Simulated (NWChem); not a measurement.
# Timings for SiH3O2Br: HF, MP2 and more

SiH3O2Br (SMILES O[SiH](O)Br) has 7 atoms, and is taken here as neutral and with spin multiplicity 1. A run at the MP2/def2-SVP level (93 basis functions) took 80 s in NWChem, on 1 thread of an Intel Xeon Platinum 8259CL (Cascade Lake). Every run below took under five minutes.

Neighbour distances: Si–Br 2.23 Å, Si–O 1.62 to 1.63 Å, Si–H 1.47 Å, O–H 0.96 Å. Single points with forces, run with NWChem 7.3.0. Each one ran with 1 thread of an Intel Xeon Platinum 8259CL (Cascade Lake).

| Method | Basis | Energy (hartree) | Correlation energy (hartree) | HOMO–LUMO gap (eV) | Dipole (D) | Wall time | Notes |
| --- | --- | --- | --- | --- | --- | --- | --- |
| HF | 3-21G (59 functions) | −2998.20329 | – | 16.32 | 1.72 | 8.4 s |  |
| B3LYP | 6-31G* (84 functions) | −3015.74226 | – | 8.92 | 1.54 | 72 s |  |
| MP2 | def2-SVP (93 functions) | −3013.13796 | −0.69642 | – | – | 80 s | 16 frozen orbitals |

No ratio to HF/3-21G is drawn for B3LYP/6-31G* or MP2/def2-SVP, since the runs differ in settings.

The MP2/def2-SVP run was launched with `nwchem run.nw > run.out`.

Each time is the wall time of a single run on a host shared with other jobs, which makes it rough. The results hold for the settings shown, and need not be converged.
